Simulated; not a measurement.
# Timings for Cu4S4: PBE, PBE0 and more

Cu4S4 has 8 atoms, and is taken here with a charge of −1 and with spin multiplicity 2. A run at the PBE0-D4/def2-SVP level (196 basis functions) needed 26 s, on 4 threads of an Arm Neoverse V2. Every run below took under a minute.

Neighbour distances: Cu–Cu 2.48 to 2.74 Å, Cu–S 2.17 to 2.68 Å, S–S 2.20 Å. Single points, computed with an electronic-structure code. Settings: def2-SVP (196 functions); unrestricted; no search from other starts. Hardware for each run: 4 threads of an Arm Neoverse V2.
- BLYP-D4 (started from an earlier run): 13 s; energy −8154.18061 hartree
- PBE-D4 (started from an earlier run): 12 s; energy −8152.16968 hartree
- PBE0-D4: 26 s; energy −8152.28215 hartree

No ratio to PBE-D4 is drawn for PBE0-D4, since the runs differ in settings.

The PBE0-D4 run was launched with `dft run in.yaml --threads 4 --pin off --events-out ev --progress --plain --max-ram 4787MiB`.

Times are wall-clock times, each measured once on a shared host, where other jobs can slow it. The program was a development build of December 2026, and later builds may differ in speed. The results hold for the settings shown, and need not be converged.
